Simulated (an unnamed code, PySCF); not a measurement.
# What r²SCAN and CCSD(T) cost for C5H7BFN

C5H7BFN (SMILES CC#CCC#[N+][BH2-]F) has 15 atoms, and is taken here as neutral and with spin multiplicity 1. A run at the CCSD(T)/def2-SVP level (147 basis functions) took 96 s in the unnamed code, on 2 threads of an AMD EPYC 7R43 (Zen 3).

Neighbour distances include: B–F 1.38 Å, C–N 1.15 Å, C–C 1.21 to 1.47 Å, B–N 1.63 Å. Single points, computed with the unnamed code. Each one ran with 2 threads of an AMD EPYC 7R43 (Zen 3).
- MP2 (def2-TZVPP, 346 functions; 8 frozen orbitals): 29 s; energy −373.44613 hartree, correlation energy −1.34452 hartree
- CCSD(T) (def2-SVP, 147 functions; 8 frozen orbitals): 96 s; energy −372.85583 hartree, correlation energy −1.18353 hartree

No ratio is drawn from the two times, since the runs differ in settings.

Another geometry was used too. Neighbour distances include: B–F 1.39 Å, C–N 1.15 Å, C–C 1.20 to 1.46 Å, B–N 1.52 Å. NMR calculation with field gradients and fields on a grid, run with PySCF 2.14.0 (with in-house routines). Settings: pcSseg-1 (171 functions); density fitting; PBE0. Result: mean C shielding 126.8 ppm, mean H shielding 28.77 ppm, HOMO–LUMO gap 6.17 eV.

Neighbour distances include: B–F 1.39 Å, C–N 1.15 Å, C–C 1.20 to 1.46 Å, B–N 1.52 Å. Single point, run with the unnamed code. Settings: def2-SVP (147 functions); no search from other starts. r²SCAN-D4 took 4.5 s on 2 threads of an AMD EPYC 7R43 (Zen 3). Result: energy −373.64625 hartree, HOMO–LUMO gap 4.13 eV.

The CCSD(T)/def2-SVP run was launched with `dft run input.yaml --threads 2 --pin off --max-ram 5220MiB --events-out events.jsonl --progress --plain --runs-dir runs`.

Times are wall-clock times, each measured once on a shared host, where other jobs can slow it. The unnamed code was a development build of December 2026, and later builds may differ in speed. Unless noted, its times include a search for a lower state from other starts. Results belong to these settings; their convergence is not shown here.
